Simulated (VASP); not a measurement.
Cs2UO2Br4: results and run times by method

The system is a crystal of composition Cs2UO2Br4. A run at the r²SCAN level (18 atoms, 4×2×2 k mesh) finished in 33 min in VASP, with 4 MPI ranks on an Intel Xeon Platinum 8375C (Ice Lake).

Cell: 18 atoms, space group P2_1/c, edges of 6.415, 9.806 and 9.959 Å, angles of 90°, 104.8° and 90°, 33.64 Å³ per atom. Single points with forces and stress, computed with VASP 6.6.1. Settings: a 4×2×2 k mesh; no spin polarisation.

Method  Basis                          Gap (eV)  Pressure (GPa)  Largest force (eV/Å)  Wall time  Hardware                                                  Notes
PBE     PAW (Br, Cs_sv, O, U), 800 eV  1.92      1.3             0.520                 5.7 min    8 MPI ranks, Intel Xeon Platinum 8488C (Sapphire Rapids)  also fields on a grid
PBEsol  PAW (Br, Cs_sv, O, U), 520 eV  1.93      −0.5            0.205                 15 min     1 MPI rank, Intel Xeon 6975P-C (Granite Rapids)           also field gradients
r²SCAN  PAW (Br, Cs_sv, O, U), 800 eV  2.11      0.2             0.124                 33 min     4 MPI ranks, Intel Xeon Platinum 8375C (Ice Lake)         also field gradients

No ratio to PBE is drawn for r²SCAN, since the runs differ in hardware and settings. The gap is 0.19 eV wider with r²SCAN than with PBE. The time of r²SCAN includes a first step with PBE, which took 6.8 min. A busy host probably lengthened the run of PBE.

Each step of the r²SCAN run was launched with:
    mpirun -np 4 vasp_std > vasp.out

Each time is the wall time of a single run on a shared host, where other jobs can slow it. Gaps are read on the k mesh, which can miss the band edges. Results belong to these settings; their convergence is not shown here.
